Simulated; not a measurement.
The cost of calculations on Si2H8SO

Si2H8SO has 12 atoms, and is taken here as neutral and with spin multiplicity 1. A run at the CCSD(T)/def2-TZVPP level (269 basis functions) finished in 2.7 min, on 4 threads of an Intel Xeon Platinum 8259CL (Cascade Lake). Every run below took under five minutes.

Neighbour distances include: Si–Si 2.35 Å, Si–O 1.64 Å, S–H 1.34 Å, Si–H 1.49 Å. No bond of normal length joins Si2H6O and H2S, which come within 2.40 Å. The geometry need not be a minimum. Single points, computed with an electronic-structure code. Each one ran with 4 threads of an Intel Xeon Platinum 8259CL (Cascade Lake).

Method     Basis                       Energy (hartree)  Correlation energy (hartree)  HOMO–LUMO gap (eV)  Wall time  Notes
BLYP-D4    def2-TZVPP (269 functions)  −1057.29299       –                             –                   3.5 s
PBE-D4     def2-TZVPP (269 functions)  −1056.75017       –                             –                   4.0 s
B97M-V     def2-TZVPP (269 functions)  −1057.03832       –                             –                   12 s
r²SCAN-D4  def2-TZVPP (269 functions)  −1057.19001       –                             –                   6.0 s
HF         STO-3G (40 functions)       −1042.85652       –                             –                   0.30 s
B3LYP-D4   def2-TZVPP (269 functions)  −1057.39634       –                             –                   4.5 s
PBE0-D4    def2-TZVPP (269 functions)  −1056.84597       –                             7.57                6.0 s
ωB97M-V    def2-TZVPP (269 functions)  −1057.19698       –                             –                   13 s
B2PLYP     def2-TZVPP (269 functions)  −1056.88442       –                             –                   10 s       16 frozen orbitals
MP2        def2-QZVPP (507 functions)  −1055.80719       −0.75171                      –                   40 s       16 frozen orbitals
RPA@PBE    def2-TZVPP (269 functions)  −1056.20251       −1.24255                      –                   8.5 s      16 frozen orbitals
CCSD(T)    def2-TZVPP (269 functions)  −1055.81292       −0.79097                      –                   2.7 min    16 frozen orbitals

On like hardware and at like settings, B2PLYP/def2-TZVPP took about 2.5 times as long as PBE-D4/def2-TZVPP, RPA@PBE/def2-TZVPP about 2.1 times and CCSD(T)/def2-TZVPP about 40 times. No ratio to PBE-D4/def2-TZVPP is drawn for MP2/def2-QZVPP, since the runs differ in settings.

The CCSD(T)/def2-TZVPP run was launched with:
    dft run in.yaml --threads 4 --pin off --events-out ev --progress --plain --max-ram 9574MiB

Each time is the wall time of a single run on a shared host, where other jobs can slow it. The program was a development build of December 2026, and later builds may differ in speed. Unless noted, its times include a search for a lower state from other starts. The results hold for the settings shown, and need not be converged.
